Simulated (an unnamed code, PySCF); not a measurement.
What r²SCAN cost for C4H5FN2

C4H5FN2 (SMILES Cn1ccc(F)n1) has 12 atoms, and is taken here as neutral and with spin multiplicity 1.

Neighbour distances include: C–F 1.33 Å, N–N 1.33 Å, C–N 1.32 to 1.43 Å, C–C 1.38 to 1.40 Å. Single points, run with the unnamed code. Hardware for each run: 2 threads of an Intel Xeon at 2.7 GHz.

Method     Basis                     Energy (hartree)  Wall time  Notes
r²SCAN-D4  def2-SVP (123 functions)  −364.28847        3.0 s      no search from other starts
HF         STO-3G (40 functions)     −358.01154        0.43 s

No cost ratio is given, since the runs differ in settings.

Neighbour distances include: C–F 1.33 Å, N–N 1.33 Å, C–N 1.32 to 1.43 Å, C–C 1.38 to 1.40 Å. TDDFT calculation with polarisability, computed with PySCF 2.14.0 (with in-house routines). Settings: def2-SVPD (183 functions); density fitting; PBE0 (6 singlets and 2 triplets). Result: lowest singlet excitation 6.51 eV, HOMO–LUMO gap 7.42 eV.

The r²SCAN-D4/def2-SVP run was launched with:
    dft run input.yaml --threads 2 --pin off --max-ram 4350MiB --events-out events.jsonl --progress --plain --runs-dir runs

Times are wall-clock times, each measured once on a shared host, where other jobs can slow it. The times of the unnamed code are those of a development build of December 2026. Unless noted, its times include a search for a lower state from other starts. Results belong to these settings; their convergence is not shown here.
